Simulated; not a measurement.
Timings for CH2AlClF: PBE, CCSD(T) and more

CH2AlClF (SMILES F[C+]([AlH2])Cl) has 6 atoms, and is taken here with a charge of +1 and with spin multiplicity 1. A run at the CCSD(T)/def2-TZVPP level (174 basis functions) finished in 22 s, on 2 threads of an Intel Xeon Platinum 8488C (Sapphire Rapids). Every run below took under a minute.

Neighbour distances: C–Cl 1.64 Å, Al–C 2.10 Å, C–F 1.27 Å, Al–H 1.56 Å. Single points, computed with an electronic-structure code. Settings: def2-TZVPP (174 functions). Each run used 2 threads of an Intel Xeon Platinum 8488C (Sapphire Rapids).

Method     Energy (hartree)  Correlation energy (hartree)  HOMO–LUMO gap (eV)  Wall time  Notes
PBE-D4     −841.03912        –                             –                   1.2 s
r²SCAN-D4  −841.37849        –                             –                   2.2 s
B3LYP-D4   −841.54455        –                             –                   1.8 s
PBE0-D4    −841.09215        –                             4.96                1.8 s
ωB97M-V    −841.42091        –                             –                   4.7 s
CCSD(T)    −840.33844        −0.70742                      –                   22 s       12 frozen orbitals

At the same numerical settings on the same kind of machine, r²SCAN-D4 took about 1.7 times as long as PBE-D4, ωB97M-V about 3.8 times and CCSD(T) about 17 times.

The CCSD(T) run was launched with:
    dft run in.yaml --threads 2 --pin off --events-out ev --progress --plain --max-ram 4352MiB

Times are wall-clock times, each measured once on a shared host, where other jobs can slow it. The program was a development build of December 2026, and later builds may differ in speed. Unless noted, its times include a search for a lower state from other starts. The results hold for the settings shown, and need not be converged.
